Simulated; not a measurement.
# CH5ClFInSi at 2 levels of theory: results, times and hardware

CH5ClFInSi (SMILES C[SiH](F)[InH][Cl]) has 10 atoms, and is taken here as neutral and with spin multiplicity 3, which need not be its ground state. A run at the PBE0/def2-SVPD level (166 basis functions) needed 17 s, on 2 threads of an Intel Xeon Platinum 8259CL (Cascade Lake). Every run below took under a minute.

Neighbour distances include: In–Cl 2.39 Å, In–Si 2.57 Å, Si–F 1.64 Å, Si–C 1.86 Å. Single point, run with an electronic-structure code. Settings: def2-SVPD (166 functions); unrestricted; core potential. PBE0 took 17 s on 2 threads of an Intel Xeon Platinum 8259CL (Cascade Lake). Result: energy −1080.01900 hartree.

Another geometry was used too. Neighbour distances include: In–Cl 2.32 Å, In–Si 2.61 Å, Si–F 1.62 Å, Si–C 1.90 Å. Single point, computed with an electronic-structure code. Settings: def2-SVP (115 functions); unrestricted; no search from other starts; core potential. r²SCAN-D4 took 5.4 s on 2 threads of an Intel Xeon Platinum 8259CL (Cascade Lake). Result: energy −1080.36909 hartree.

The PBE0/def2-SVPD run was launched with `dft run input.yaml --threads 2 --pin off --max-ram 4350MiB --events-out events.jsonl --progress --plain --runs-dir runs`.

Times are wall-clock times, each measured once on a shared host, where other jobs can slow it. The program was a development build of December 2026, and later builds may differ in speed. Unless noted, its times include a search for a lower state from other starts. Results belong to these settings; their convergence is not shown here.
